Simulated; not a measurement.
# What PBEsol and HSE06 cost for Zn16GaSi15P32

The system is a supercell of composition Zn16GaSi15P32. A run at the HSE06 level (64 atoms, 1×1×1 shifted k mesh) finished in 64 s, on one NVIDIA GB300 GPU and 8 threads of an Arm Neoverse V2. Every run below took under five minutes.

Cell: 64 atoms, edges of 10.705, 10.705 and 10.445 Å, angles of 90°, 18.70 Å³ per atom. Single point with forces, populations and analysis of states, computed with an electronic-structure code. Settings: plane waves to 420 eV with PAW; a 1×1×1 shifted k mesh; spin-polarised; symmetry off. HSE06 took 64 s on one NVIDIA GB300 GPU and 8 threads of an Arm Neoverse V2. Result: largest force 0.352 eV/Å.

At one k point in this cell, the results of HSE06 may be off.

Starting cell: 64 atoms, edges of 10.705, 10.705 and 10.445 Å, angles of 90°, 18.70 Å³ per atom. Its atoms' positions may differ from those above. Relaxation of the atoms, computed with an electronic-structure code. Further output: populations. Settings: plane waves to 420 eV with PAW; a 1×1×1 shifted k mesh; spin-polarised; symmetry off. PBEsol took 9.8 s on one NVIDIA GB300 GPU and 8 threads of an Arm Neoverse V2. Result: gap 0.11 eV, net moment 0.99 μB.

The HSE06 run was launched with `dft run in.yaml --threads 8 --pin off --max-ram 118750MiB --runs-dir r --events-out ev --progress --plain --backend cuda --devices 0,`.

Each time is the wall time of a single run on a shared host, where other jobs can slow it. Other jobs may have used the GPU too. The program was a development build of December 2026, and later builds may differ in speed. With spin, its times can include a search for a lower state. Gaps lie between the cell's highest filled and lowest empty level on the k mesh. The results hold for the settings shown, and need not be converged.
